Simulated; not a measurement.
RuAl4: results and run times by method

RuAl4 has 5 atoms, and is taken here as neutral and with spin multiplicity 5, which need not be its ground state. A run at the B2PLYP/def2-TZVP level (188 basis functions) finished in 17 s, on 4 threads of an Arm Neoverse V1, building on an earlier run.

Neighbour distances: Ru–Al 2.25 to 2.38 Å. Single points, run with an electronic-structure code. Settings: def2-TZVP (188 functions); unrestricted; no search from other starts; core potential; started from an earlier run. Each run used 4 threads of an Arm Neoverse V1.

Method     Energy (hartree)  Wall time  Notes
PBE-D4     −1064.15426       11 s
r²SCAN-D4  −1064.56425       28 s
HSE06-D4   −1064.14603       13 s
PBE0-D4    −1064.16893       19 s
B2PLYP     −1064.03268       17 s       20 frozen orbitals

No ratio to PBE-D4 is drawn for the higher levels, because of a start from an earlier run.

The B2PLYP run was launched with:
    dft run in.yaml --threads 4 --pin off --events-out ev --progress --plain --max-ram 4787MiB

Times are wall-clock times, each measured once on a shared host, where other jobs can slow it. The times of the program are those of a development build of December 2026. Results belong to these settings; their convergence is not shown here.
